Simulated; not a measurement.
# Timings for C2H5FGeO: LDA, CCSD(T) and more

C2H5FGeO (SMILES F[CH2][GeH]1[CH2][O]1) has 10 atoms, and is taken here as neutral and with spin multiplicity 1. A run at the CCSD(T)/def2-TZVPP level (242 basis functions) needed 3.4 min, on 4 threads of an Arm Neoverse V2.

Neighbour distances include: Ge–O 1.83 Å, Ge–C 1.90 to 1.97 Å, C–F 1.38 Å, C–O 1.43 Å. Single points, run with an electronic-structure code. Each one ran with 4 threads of an Arm Neoverse V2.

| Method | Basis | Energy (hartree) | Correlation energy (hartree) | HOMO–LUMO gap (eV) | Dipole (D) | Wall time | Notes |
| --- | --- | --- | --- | --- | --- | --- | --- |
| LDA | def2-TZVPP (242 functions) | −2326.27808 | – | 4.42 | – | 1.1 s |  |
| BLYP-D4 | def2-TZVPP (242 functions) | −2331.35595 | – | 4.41 | – | 1.8 s |  |
| B97M-V | def2-TZVPP (242 functions) | −2330.89529 | – | 4.84 | – | 8.5 s |  |
| r²SCAN-D4 | def2-TZVPP (242 functions) | −2331.21005 | – | 4.87 | 0.64 | 4.2 s | also forces |
| BHLYP-D4 | def2-TZVPP (242 functions) | −2331.19807 | – | 8.36 | – | 2.9 s |  |
| HSE06-D4 | def2-TZVPP (242 functions) | −2330.80234 | – | 5.68 | – | 3.0 s |  |
| PBE0-D4 | def2-TZVPP (242 functions) | −2330.81397 | – | 6.45 | – | 2.6 s |  |
| B2PLYP | def2-TZVPP (242 functions) | −2330.79897 | – | – | – | 4.8 s | 13 frozen orbitals |
| MP2 | def2-QZVPP (467 functions) | −2329.81509 | −1.40987 | – | – | 21 s | 13 frozen orbitals |
| RPA@PBE | def2-TZVPP (242 functions) | −2329.95921 | −1.68478 | – | – | 5.5 s | 13 frozen orbitals |
| CCSD(T) | def2-TZVPP (242 functions) | −2329.49507 | −1.14354 | – | – | 3.4 min | 13 frozen orbitals |

On like hardware and at like settings, B2PLYP/def2-TZVPP took about 4.5 times as long as LDA/def2-TZVPP, RPA@PBE/def2-TZVPP about 5.2 times and CCSD(T)/def2-TZVPP about 200 times. No ratio to LDA/def2-TZVPP is drawn for r²SCAN-D4/def2-TZVPP or MP2/def2-QZVPP, since the runs differ in settings.

Times are wall-clock times, each measured once on a host shared with other jobs, which makes it rough. The program was a development build of December 2026, and later builds may differ in speed. Unless noted, its times include a search for a lower state from other starts. Results belong to these settings; their convergence is not shown here.
